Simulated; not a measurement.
# CHCaFO: results and run times by method

CHCaFO (SMILES O=[CH][Ca][F]) has 5 atoms, and is taken here as neutral and with spin multiplicity 1. A run at the r²SCAN-D4/def2-SVP level (71 basis functions) finished in 2.0 s, on 1 thread of an Arm Neoverse V2.

Neighbour distances: Ca–F 1.86 Å, Ca–C 2.35 Å, C–O 1.19 Å, C–H 1.13 Å. Single points, run with an electronic-structure code. Each run used 1 thread of an Arm Neoverse V2.

| Method | Basis | Energy (hartree) | Wall time | Notes |
| --- | --- | --- | --- | --- |
| r²SCAN-D4 | def2-SVP (71 functions) | −890.99027 | 2.0 s | no search from other starts |
| HF | STO-3G (29 functions) | −879.62481 | 0.16 s |  |

No ratio is drawn from the two times, since the runs differ in settings.

The r²SCAN-D4/def2-SVP run was launched with `dft run input.yaml --threads 1 --pin off --max-ram 2610MiB --events-out events.jsonl --progress --plain --runs-dir runs`.

Each time is the wall time of a single run on a shared host, where other jobs can slow it. The program was a development build of December 2026, and later builds may differ in speed. Unless noted, its times include a search for a lower state from other starts. The results hold for the settings shown, and need not be converged.
